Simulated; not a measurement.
What PBE and PBE0 cost for C26H20

C26H20 has 46 atoms, and is taken here with a charge of +1 and with spin multiplicity 2. A run at the PBE0-D4/def2-TZVP level (926 basis functions) took 14 s, on one NVIDIA H100 GPU and 2 threads of an AMD EPYC 7R13 (Zen 3). Every run below took under a minute.

Neighbour distances: C–C 1.38 to 1.49 Å, C–H 1.10 Å. Single points, computed with an electronic-structure code. Settings: def2-TZVP (926 functions); unrestricted; no search from other starts; density fitting. Hardware for each run: one NVIDIA H100 GPU and 2 threads of an AMD EPYC 7R13 (Zen 3).

Method   Energy (hartree)  Wall time  Notes
PBE-D4   −1001.66998       9.5 s      started from an earlier run
HF       −996.33244        7.5 s      started from an earlier run
PBE0-D4  −1001.74615       14 s

No ratio to PBE-D4 is drawn for PBE0-D4, since the runs differ in settings. ⟨S²⟩ of the unrestricted determinant reaches 2.84, against 0.75 for a pure spin state.

The PBE0-D4 run was launched with:
    dft run in.yaml --threads 2 --pin off --events-out ev --progress --plain --max-ram 22528MiB --backend cuda --devices 0, --max-vram 18GiB

Each time is the wall time of a single run on a shared host, where other jobs can slow it. Other jobs may have used the GPU too. The program was a development build of December 2026, and later builds may differ in speed. Results belong to these settings; their convergence is not shown here.
